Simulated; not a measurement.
# The cost of calculations on In3AsN2

The system is a crystal of composition In3AsN2. A run at the HSE06 level (6 atoms, 6×6×6 k mesh) finished in 6.9 min, on 4 threads of an Arm Neoverse V2. Every run below took under ten minutes.

Cell: 6 atoms, space group Imm2, edges of 6.567 Å, angles of 146.7°, 59.6° and 132.1°, 19.07 Å³ per atom. Single points with forces, stress and bands on a path, computed with an electronic-structure code. Settings: no spin polarisation. Each one ran with 4 threads of an Arm Neoverse V2.

| Method | Basis | k mesh | Gap (eV) | Pressure (GPa) | Largest force (eV/Å) | Wall time | Notes |
| --- | --- | --- | --- | --- | --- | --- | --- |
| PBE | PAW, 420 eV | 8×8×8 | none | 3.1 | 0.070 | 16 s |  |
| r²SCAN | PAW, 500 eV | 8×8×8 | none | 0.0 | 0.000 | 32 s | also fields on a grid |
| HSE06 | PAW, 420 eV | 6×6×6 | none | −0.8 | 0.046 | 6.9 min |  |

No ratio to PBE is drawn for r²SCAN or HSE06, since the runs differ in settings.

Starting cell: 6 atoms, space group Imm2, edges of 6.640 Å, angles of 146.9°, 59.8° and 131.7°, 19.71 Å³ per atom. Relaxation of cell and atoms, computed with an electronic-structure code. Settings: plane waves to 500 eV with PAW; an 8×8×8 k mesh; no spin polarisation. r²SCAN took 2.2 min on 4 threads of an Arm Neoverse V2. Result: relaxed volume 19.07 Å³/atom, no gap.

The HSE06 run was launched with `dft run input.yaml --threads 4 --pin off --max-ram 6451MiB --backend cpu --events-out ev --progress --plain --runs-dir out`.

Times are wall-clock times, each measured once on a host shared with other jobs, which makes it rough. The times of the program are those of a development build of December 2026. The results hold for the settings shown, and need not be converged.
